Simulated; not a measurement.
# The cost of calculations on HfAu

The system is a crystal of composition HfAu. A relaxation of cell and atoms at the r²SCAN level (4 atoms, 14×14×8 k mesh) took 5.3 min, on 1 thread of an Intel Xeon Platinum 8375C (Ice Lake). Every run below took under ten minutes.

Starting cell: 4 atoms, space group P4/nmm, edges of 3.513, 3.513 and 6.375 Å, angles of 90°, 19.66 Å³ per atom. Relaxations of cell and atoms, computed with an electronic-structure code. Settings: a 14×14×8 k mesh; no spin polarisation.
- PBE-D3(BJ) (plane waves to 420 eV with PAW): 78 s on 1 thread of an AMD EPYC 9R45 (Zen 5); relaxed volume 19.02 Å³/atom, no gap
- r²SCAN (plane waves to 500 eV with PAW): 5.3 min on 1 thread of an Intel Xeon Platinum 8375C (Ice Lake); relaxed volume 19.28 Å³/atom, no gap

No cost ratio is given, since the runs differ in hardware and settings.

The r²SCAN run was launched with `dft run input.yaml --threads 1 --pin off --max-ram 2560MiB --backend cpu --events-out ev --progress --plain --runs-dir out`.

Each time is the wall time of a single run on a host shared with other jobs, which makes it rough. The program was a development build of December 2026, and later builds may differ in speed. Results belong to these settings; their convergence is not shown here.
